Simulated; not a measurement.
# B3PbBr2 at 2 levels of theory: results, times and hardware

The system is a crystal of composition B3PbBr2. A run at the r²SCAN level (12 atoms, 8×8×2 k mesh) finished in 8.7 min, on 1 thread of an Arm Neoverse V2.

Cell: 12 atoms, space group P-4m2, edges of 4.262, 4.262 and 16.544 Å, angles of 90°, 25.04 Å³ per atom. Single points with forces and stress, computed with an electronic-structure code. Settings: no spin polarisation. Each one ran with 1 thread of an Arm Neoverse V2.

| Method | Basis | k mesh | Gap (eV) | Pressure (GPa) | Largest force (eV/Å) | Wall time | Notes |
| --- | --- | --- | --- | --- | --- | --- | --- |
| PBE | PAW, 420 eV | 6×6×2 | none | 0.0 | 0.083 | 30 s |  |
| r²SCAN | PAW, 500 eV | 8×8×2 | none | −0.9 | 0.275 | 8.7 min | also bands on a path, DOS, populations and fields on a grid |

No cost ratio is given, since the runs differ in settings.

The r²SCAN run was launched with `dft run input.yaml --threads 1 --pin off --max-ram 2560MiB --backend cpu --events-out ev --progress --plain --runs-dir out`.

Each time is the wall time of a single run on a shared host, where other jobs can slow it. The times of the program are those of a development build of December 2026. The results hold for the settings shown, and need not be converged.
